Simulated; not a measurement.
# How long does CCSD(T) take for BSnH4OCl?

BSnH4OCl (SMILES B[OH+][SnH-][Cl]) has 8 atoms, and is taken here as neutral and with spin multiplicity 1. A run at the CCSD(T)/def2-SVP level (92 basis functions) needed 21 s, on 1 thread of an Intel Xeon at 2.5 GHz (Skylake/Cascade Lake). Every run below took under a minute.

Neighbour distances include: Sn–Cl 2.47 Å, Sn–O 2.45 Å, B–O 1.36 Å, Sn–H 1.79 Å. Single points, run with an electronic-structure code. Settings: core potential. Each one ran with 1 thread of an Intel Xeon at 2.5 GHz (Skylake/Cascade Lake).

| Method | Basis | Energy (hartree) | Correlation energy (hartree) | HOMO–LUMO gap (eV) | Dipole (D) | Wall time | Notes |
| --- | --- | --- | --- | --- | --- | --- | --- |
| PBE0 | def2-TZVPD (215 functions) | −776.84684 | – | 4.82 | 2.71 | 28 s | also forces |
| MP2 | def2-TZVPP (210 functions) | −775.72271 | −0.85341 | – | – | 16 s | 11 frozen orbitals |
| CCSD(T) | def2-SVP (92 functions) | −775.15049 | −0.56664 | – | – | 21 s | 11 frozen orbitals |

No ratio to PBE0/def2-TZVPD is drawn for MP2/def2-TZVPP or CCSD(T)/def2-SVP, since the runs differ in settings.

The CCSD(T)/def2-SVP run was launched with `dft run input.yaml --threads 1 --pin off --max-ram 2610MiB --events-out events.jsonl --progress --plain --runs-dir runs`.

Times are wall-clock times, each measured once on a host shared with other jobs, which makes it rough. The program was a development build of December 2026, and later builds may differ in speed. Unless noted, its times include a search for a lower state from other starts. Results belong to these settings; their convergence is not shown here.
